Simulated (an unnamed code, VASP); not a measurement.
WPd3N4 at 2 levels of theory: results, times and hardware

The system is a crystal of composition WPd3N4. A relaxation of cell and atoms at the r²SCAN+rVV10 level (8 atoms, 8×8×6 k mesh) finished in 3.0 min in the unnamed code, on 4 threads of an Arm Neoverse V1.

Starting cell: 8 atoms, space group C2/m, edges of 7.542, 7.542 and 5.017 Å, angles of 121.9°, 121.9° and 22.9°, 11.69 Å³ per atom. Relaxation of cell and atoms, run with the unnamed code. Further output: fields on a grid. Settings: plane waves to 500 eV with PAW; an 8×8×6 k mesh; no spin polarisation. r²SCAN+rVV10 took 3.0 min on 4 threads of an Arm Neoverse V1. Result: relaxed volume 11.88 Å³/atom, no gap.

The cell is the same as at the start above. Single point with forces and stress, run with VASP 6.6.1. Settings: plane waves to 600 eV with PAW (N, Pd, W_sv); a 6×6×4 k mesh; no spin polarisation; PBEsol. Result: no gap, pressure 0.2 GPa, largest force 0.095 eV/Å.

The r²SCAN+rVV10 run was launched with:
    dft run input.yaml --threads 4 --pin off --max-ram 4608MiB --backend cpu --events-out ev --progress --plain --runs-dir out

Times are wall-clock times, each measured once on a host shared with other jobs, which makes it rough. The unnamed code was a development build of December 2026, and later builds may differ in speed. Results belong to these settings; their convergence is not shown here.
